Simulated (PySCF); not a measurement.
# C5H9 at 6 levels of theory: results, times and hardware

C5H9 (SMILES C[C]=C(C)C) has 14 atoms, and is taken here as neutral and with spin multiplicity 2. A run at the PBE0-D3(BJ)/def2-TZVP level (209 basis functions) took 20 s in PySCF, on 1 thread of an Arm Neoverse V2. Every run below took under a minute.

Neighbour distances: C–C 1.32 to 1.51 Å, C–H 1.10 to 1.11 Å. Single points, run with PySCF 2.14.0 (with in-house routines). Settings: def2-TZVP (209 functions); unrestricted; density fitting. Hardware for each run: 1 thread of an Arm Neoverse V2.

| Method | Energy (hartree) | Dipole (D) | Wall time |
| --- | --- | --- | --- |
| LDA | −194.06726 | 0.86 | 18 s |
| BLYP-D3(BJ) | −195.84064 | 0.78 | 22 s |
| r²SCAN-D3(BJ) | −195.80951 | 0.76 | 53 s |
| BHandHLYP | −195.80217 | 0.74 | 20 s |
| LC-ωPBE | −195.79859 | 0.78 | 32 s |
| PBE0-D3(BJ) | −195.69202 | 0.77 | 20 s |

With matching settings and hardware, PBE0-D3(BJ) took about 1.1 times as long as LDA. No ratio to LDA is drawn for r²SCAN-D3(BJ), since the runs differ in settings.

Times are wall-clock times, each measured once on a host shared with other jobs, which makes it rough. Results belong to these settings; their convergence is not shown here.
